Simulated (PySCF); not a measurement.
The cost of calculations on C6H10AsN

C6H10AsN (SMILES N#CCC1CCC[AsH]1) has 18 atoms, and is taken here as neutral and with spin multiplicity 1. An NMR calculation at the PBE0/pcSseg-1 level (210 basis functions) needed 32 s in PySCF, on 1 thread of an Arm Neoverse V2. Every run below took under a minute.

Neighbour distances include: C–As 1.98 to 2.02 Å, C–N 1.16 Å, C–C 1.46 to 1.53 Å, As–H 1.53 Å. NMR calculations, computed with PySCF 2.14.0 (with in-house routines). Settings: pcSseg-1 (210 functions); density fitting. Hardware for each run: 1 thread of an Arm Neoverse V2.

Method     Mean C shielding (ppm)  Mean H shielding (ppm)  HOMO–LUMO gap (eV)  Wall time  Notes
CAM-B3LYP  134.8                   29.33                   9.58                44 s
PBE0       136.2                   29.08                   7.26                32 s       continuum solvent, chloroform

No ratio is drawn from the two times, since the runs differ in settings.

Times are wall-clock times, each measured once on a host shared with other jobs, which makes it rough. Results belong to these settings; their convergence is not shown here.
